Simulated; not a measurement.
# The cost of calculations on CaSO4

The system is a crystal of composition CaSO4. A relaxation of cell and atoms at the r²SCAN level (12 atoms, 6×6×4 k mesh) needed 2.5 min, on 1 thread of an Intel Xeon Platinum 8488C (Sapphire Rapids). Every run below took under five minutes.

Starting cell: 12 atoms, space group Cmcm, edges of 4.748, 4.748 and 7.105 Å, angles of 90°, 90° and 83°, 13.25 Å³ per atom. Relaxation of cell and atoms, run with an electronic-structure code. Settings: plane waves to 500 eV with PAW; a 6×6×4 k mesh; no spin polarisation. r²SCAN took 2.5 min on 1 thread of an Intel Xeon Platinum 8488C (Sapphire Rapids). Result: relaxed volume 12.69 Å³/atom, gap 6.92 eV.

Starting cell: 12 atoms, space group Cmcm, edges of 4.671, 4.671 and 7.005 Å, angles of 90°, 90° and 83.2°, 12.65 Å³ per atom. Relaxation of cell and atoms, computed with an electronic-structure code. Settings: plane waves to 420 eV with PAW; a 4×4×4 k mesh; no spin polarisation. PBE took 79 s on 1 thread of an Arm Neoverse V1. Result: relaxed volume 13.25 Å³/atom, gap 5.93 eV.

The r²SCAN run was launched with `dft run input.yaml --threads 1 --pin off --max-ram 2560MiB --backend cpu --events-out ev --progress --plain --runs-dir out`.

Each time is the wall time of a single run on a host shared with other jobs, which makes it rough. The times of the program are those of a development build of December 2026. Gaps are read on the k mesh, which can miss the band edges. The results hold for the settings shown, and need not be converged.
